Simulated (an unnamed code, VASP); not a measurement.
How long does HSE06 take for ThH2?

The system is a crystal of composition ThH2. A run at the HSE06 level (3 atoms, 6×6×6 k mesh) took 16 s in the unnamed code, on 4 threads of an Arm Neoverse V1.

Cell: 3 atoms, space group I4/mmm, edges of 3.838 Å, angles of 115.4°, 115.4° and 98.1°, 14.09 Å³ per atom. Single points with forces and stress, computed with the unnamed code. Settings: no spin polarisation.

Method  Basis        k mesh  Gap (eV)  Pressure (GPa)  Wall time  Hardware                    Notes
LDA     PAW, 420 eV  9×9×9   none      −7.3            2.4 s      2 threads, Arm Neoverse V1  also bands on a path
PBE     PAW, 420 eV  9×9×9   none      −3.3            2.4 s      2 threads, Arm Neoverse V1  also bands on a path
r²SCAN  PAW, 500 eV  9×9×9   none      −3.3            6.0 s      2 threads, Arm Neoverse V1  also bands on a path and fields on a grid
HSE06   PAW, 420 eV  6×6×6   none      −4.4            16 s       4 threads, Arm Neoverse V1  also DOS and populations

No ratio to PBE is drawn for r²SCAN or HSE06, since the runs differ in hardware or settings.

The starting cell is the same as above. Relaxation of cell and atoms, computed with VASP 6.6.1. Settings: plane waves to 600 eV with PAW (H, Th); a 9×9×9 k mesh; no spin polarisation; r²SCAN. Result: relaxed volume 13.61 Å³/atom, no gap.

A busy host probably lengthened the run of r²SCAN.

Starting cell: 3 atoms, space group I4/mmm, edges of 3.814 Å, angles of 114.8°, 114.8° and 99.3°, 13.90 Å³ per atom. Relaxation at fixed volume, run with the unnamed code. Further output: fields on a grid. Settings: plane waves to 420 eV with PAW; an 8×8×8 k mesh; no spin polarisation. HSE06 took 7.6 min on 4 threads of an Arm Neoverse N1. Result: no gap.

The HSE06 (single point) run was launched with:
    dft run input.yaml --threads 4 --pin off --max-ram 6144MiB --backend cpu --events-out ev --progress --plain --runs-dir out

Times are wall-clock times, each measured once on a shared host, where other jobs can slow it. The times of the unnamed code are those of a development build of December 2026. Some runs may not have reached the lowest state. The results hold for the settings shown, and need not be converged.
